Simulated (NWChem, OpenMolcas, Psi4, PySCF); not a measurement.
# How long does CCSD(T) take for C3H7N?

C3H7N (SMILES NC1CC1) has 11 atoms, and is taken here as neutral and with spin multiplicity 3, which need not be its ground state. A run at the CCSD(T)/6-31G* level (70 basis functions) finished in 38 s in Psi4, on 1 thread of an AMD EPYC 9B45 (Zen 5).

Neighbour distances: C–N 1.43 Å, C–C 1.50 Å, N–H 1.01 Å, C–H 1.08 to 1.09 Å. Single points, run with Psi4 1.11. Settings: 6-31G* (70 functions); unrestricted.

| Method | Energy (hartree) | Correlation energy (hartree) | Dipole (D) | Wall time | Hardware | Notes |
| --- | --- | --- | --- | --- | --- | --- |
| PBE | −172.74552 | – | 1.86 | 25 s | 1 thread, AMD EPYC 9B45 (Zen 5) |  |
| r²SCAN | −172.86462 | – | 2.48 | 62 s | 1 thread, Intel Xeon 6975P-C (Granite Rapids) | also forces |
| HF | −171.81917 | – | 2.91 | 1.9 s | 1 thread, Intel Xeon 6975P-C (Granite Rapids) |  |
| HSE06 | −172.77839 | – | 2.46 | 83 s | 1 thread, AMD EPYC 7B13 (Zen 3) |  |
| PBE0 | −172.76325 | – | 2.53 | 26 s | 1 thread, Intel Xeon 6975P-C (Granite Rapids) | also forces |
| ωB97M-V | −172.80287 | – | 1.95 | 19 min | 1 thread, AMD EPYC 7R43 (Zen 3) |  |
| DSD-PBEP86 | −172.55172 | – | – | 23 s | 1 thread, Intel Xeon 6975P-C (Granite Rapids) | 4 frozen orbitals; density fitting for correlation |
| MP2 | −172.34175 | −0.52258 | – | 2.9 s | 1 thread, Intel Xeon 6975P-C (Granite Rapids) | 4 frozen orbitals |
| MP3 | −172.37960 | −0.56043 | – | 5.7 s | 1 thread, Intel Xeon 6975P-C (Granite Rapids) | 4 frozen orbitals |
| CCSD | −172.38966 | −0.57049 | – | 23 s | 1 thread, Intel Xeon 6975P-C (Granite Rapids) | 4 frozen orbitals |
| CCSD(T) | −172.40705 | −0.58788 | – | 38 s | 1 thread, AMD EPYC 9B45 (Zen 5) | 4 frozen orbitals |

On like hardware and at like settings, CCSD took about 4.0 times as long as MP3. No ratio to MP3 is drawn for CCSD(T), since the runs differ in hardware. MP2 gives 89 % of the correlation energy of CCSD(T).

The geometry is the same as above. Single points, computed with PySCF 2.14.0. Settings: 6-31G* (70 functions); unrestricted. Each one ran with 1 thread of an Arm Neoverse V2.

| Method | Energy (hartree) | Correlation energy (hartree) | Dipole (D) | Notes |
| --- | --- | --- | --- | --- |
| PBE | −172.74553 | – | 1.86 |  |
| r²SCAN | −172.86461 | – | 2.48 |  |
| PBE0 | −172.76325 | – | 2.53 |  |
| B2PLYP | −172.74803 | – | – | 4 frozen orbitals |
| CCSD(T) | −172.40705 | −0.58788 | – | 4 frozen orbitals |

The geometry is the same as above. Single points, run with OpenMolcas 26.06. Settings: 6-31G* (70 functions). Each one ran with 1 thread of an Arm Neoverse V2.

| Method | Energy (hartree) | Dipole (D) | Notes |
| --- | --- | --- | --- |
| PBE | −172.74552 | 1.86 | unrestricted |
| r²SCAN | −172.86461 | 2.48 | unrestricted |
| HF | −171.81917 | 2.91 | unrestricted |
| PBE0 | −172.76325 | 2.53 | unrestricted |
| CCSD(T) | −172.40705 | – | 4 frozen orbitals; restricted open-shell |

The geometry is the same as above. Single points, run with NWChem 7.3.0. Settings: 6-31G* (70 functions); unrestricted.

| Method | Energy (hartree) | Correlation energy (hartree) | Dipole (D) | Hardware | Notes |
| --- | --- | --- | --- | --- | --- |
| r²SCAN | −172.86461 | – | 2.48 | 1 thread, Intel Xeon Platinum 8175M (Skylake) |  |
| HF | −171.81917 | – | 2.91 | 1 thread, AMD EPYC 9B45 (Zen 5) |  |
| B3LYP | −172.97166 | – | 2.34 | 1 thread, Intel Xeon 6975P-C (Granite Rapids) |  |
| MP2 | −172.34175 | −0.52258 | – | 1 thread, AMD EPYC 9B45 (Zen 5) | 4 frozen orbitals |
| MP3 | −172.37960 | −0.56043 | – | 1 thread, Intel Xeon Platinum 8488C (Sapphire Rapids) | 4 frozen orbitals |
| CCSD(T) | −172.40705 | −0.58788 | – | 1 thread, Intel Xeon 6975P-C (Granite Rapids) | 4 frozen orbitals |

No ratio to r²SCAN is drawn for the higher levels, since the runs differ in hardware or settings. MP2 gives 89 % of the correlation energy of CCSD(T).

The CCSD(T) (Psi4) run was launched with `psi4 -n 1 calc.inp calc.out`.

Each time is the wall time of a single run on a shared host, where other jobs can slow it. The results hold for the settings shown, and need not be converged.
